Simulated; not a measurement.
# Timings for LiI2: PBE, CCSD(T) and more

LiI2 has 3 atoms, and is taken here with a charge of −1 and with spin multiplicity 3, which need not be its ground state. A run at the CCSD(T)/def2-TZVPPD level (140 basis functions) needed 36 s, on 4 threads of an Arm Neoverse V2, building on an earlier run. Every run below took under a minute.

Neighbour distances: I–I 3.23 Å, Li–I 2.83 Å. Single points, computed with an electronic-structure code. Settings: unrestricted; no search from other starts. Hardware for each run: 4 threads of an Arm Neoverse V2.

| Method | Basis | Energy (hartree) | Correlation energy (hartree) | Wall time | Notes |
| --- | --- | --- | --- | --- | --- |
| LDA | def2-TZVPD (135 functions) | −602.07632 | – | 0.85 s | core potential; started from an earlier run |
| PBE-D4 | def2-TZVPD (135 functions) | −603.00326 | – | 1.6 s | core potential; started from an earlier run |
| r²SCAN-D4 | def2-TZVPD (135 functions) | −603.27608 | – | 3.9 s | core potential; started from an earlier run |
| HF | STO-3G (59 functions) | −13708.75429 | – | 0.45 s |  |
| PBE0-D4 | def2-TZVPD (135 functions) | −603.05768 | – | 2.2 s | core potential; started from an earlier run |
| r²SCANh-D4 | def2-TZVPD (135 functions) | −603.25564 | – | 4.4 s | core potential; started from an earlier run |
| ωB97M-V | def2-TZVPD (135 functions) | −602.98934 | – | 8.0 s | core potential; started from an earlier run |
| PBE-QIDH | def2-TZVPD (135 functions) | −602.74962 | – | 3.6 s | 8 frozen orbitals; core potential; started from an earlier run |
| MP2 | def2-TZVPD (135 functions) | −601.91210 | −1.02988 | 1.8 s | 8 frozen orbitals; core potential; started from an earlier run |
| RPA@PBE | def2-TZVPD (135 functions) | −602.18210 | −1.32475 | 3.5 s | 8 frozen orbitals; core potential; started from an earlier run |
| CCSD(T) | def2-TZVPPD (140 functions) | −601.88539 | −1.00256 | 36 s | 8 frozen orbitals; core potential; started from an earlier run |

No ratio to PBE-D4/def2-TZVPD is drawn for the higher levels, because of different settings or a start from an earlier run. The highest filled level lies above zero in at least one run, where the extra charge is then held only by the finite basis.

The CCSD(T)/def2-TZVPPD run was launched with `dft run in.yaml --threads 4 --pin off --events-out ev --progress --plain --max-ram 3916MiB`.

Times are wall-clock times, each measured once on a shared host, where other jobs can slow it. The times of the program are those of a development build of December 2026. The results hold for the settings shown, and need not be converged.
